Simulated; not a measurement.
# How long does HSE06 take for LuYO3?

The system is a crystal of composition LuYO3. A run at the HSE06 level (10 atoms, 4×4×2 k mesh) finished in 2.6 min, on 4 threads of an Arm Neoverse V1. Every run below took under five minutes.

Cell: 10 atoms, space group P2_1/m, edges of 5.797, 3.614 and 6.253 Å, angles of 90°, 13.10 Å³ per atom. Single points with forces, stress and bands on a path, computed with an electronic-structure code. Settings: no spin polarisation. Hardware for each run: 4 threads of an Arm Neoverse V1.

| Method | Basis | k mesh | Gap (eV) | Pressure (GPa) | Largest force (eV/Å) | Wall time |
| --- | --- | --- | --- | --- | --- | --- |
| PBE | PAW, 420 eV | 4×8×4 | 4.22 | 3.4 | 0.113 | 18 s |
| r²SCAN | PAW, 500 eV | 4×8×4 | 4.74 | 0.0 | 0.003 | 25 s |
| HSE06 | PAW, 420 eV | 4×4×2 | 5.80 | 0.1 | 0.144 | 2.6 min |
| PBE0 | PAW, 420 eV | 4×4×2 | 6.52 | 0.2 | 0.143 | 2.6 min |

No ratio to PBE is drawn for r²SCAN, HSE06 or PBE0, since the runs differ in settings.

Starting cell: 10 atoms, space group P2_1/m, edges of 5.861, 3.636 and 6.286 Å, angles of 90°, 89.9° and 90°, 13.40 Å³ per atom. Relaxation of cell and atoms, run with an electronic-structure code. Further output: fields on a grid. Settings: plane waves to 500 eV with PAW; a 4×6×4 k mesh; no spin polarisation. r²SCAN took 2.7 min on 4 threads of an Intel Xeon at 2.5 GHz (Skylake/Cascade Lake). Result: relaxed volume 13.10 Å³/atom, gap 4.71 eV.

The HSE06 run was launched with `dft run input.yaml --threads 4 --pin off --max-ram 6451MiB --backend cpu --events-out ev --progress --plain --runs-dir out`.

Times are wall-clock times, each measured once on a host shared with other jobs, which makes it rough. The times of the program are those of a development build of December 2026. Gaps are read on the k mesh, which can miss the band edges. The results hold for the settings shown, and need not be converged.
